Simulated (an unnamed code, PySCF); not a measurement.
# C4H7NO at 3 levels of theory: results, times and hardware

C4H7NO (SMILES C=NC(=O)CC) has 13 atoms, and is taken here as neutral and with spin multiplicity 1.

Neighbour distances: C–O 1.21 Å, C–N 1.25 to 1.36 Å, C–C 1.52 Å, C–H 1.08 to 1.09 Å. Single points, run with the unnamed code. Each run used 2 threads of an Intel Xeon at 2.7 GHz.

| Method | Basis | Energy (hartree) | Wall time | Notes |
| --- | --- | --- | --- | --- |
| r²SCAN-D4 | def2-SVP (119 functions) | −286.21230 | 2.2 s | no search from other starts |
| HF | STO-3G (37 functions) | −281.20876 | 0.39 s |  |

No ratio is drawn from the two times, since the runs differ in settings.

Neighbour distances: C–O 1.21 Å, C–N 1.25 to 1.36 Å, C–C 1.52 Å, C–H 1.08 to 1.09 Å. TDDFT calculation with polarisability, run with PySCF 2.14.0 (with in-house routines). Settings: def2-SVPD (179 functions); density fitting; PBE0 (6 singlets and 2 triplets). Result: lowest singlet excitation 4.42 eV, HOMO–LUMO gap 6.21 eV.

The r²SCAN-D4/def2-SVP run was launched with `dft run input.yaml --threads 2 --pin off --max-ram 4350MiB --events-out events.jsonl --progress --plain --runs-dir runs`.

Times are wall-clock times, each measured once on a shared host, where other jobs can slow it. The unnamed code was a development build of December 2026, and later builds may differ in speed. Unless noted, its times include a search for a lower state from other starts. The results hold for the settings shown, and need not be converged.
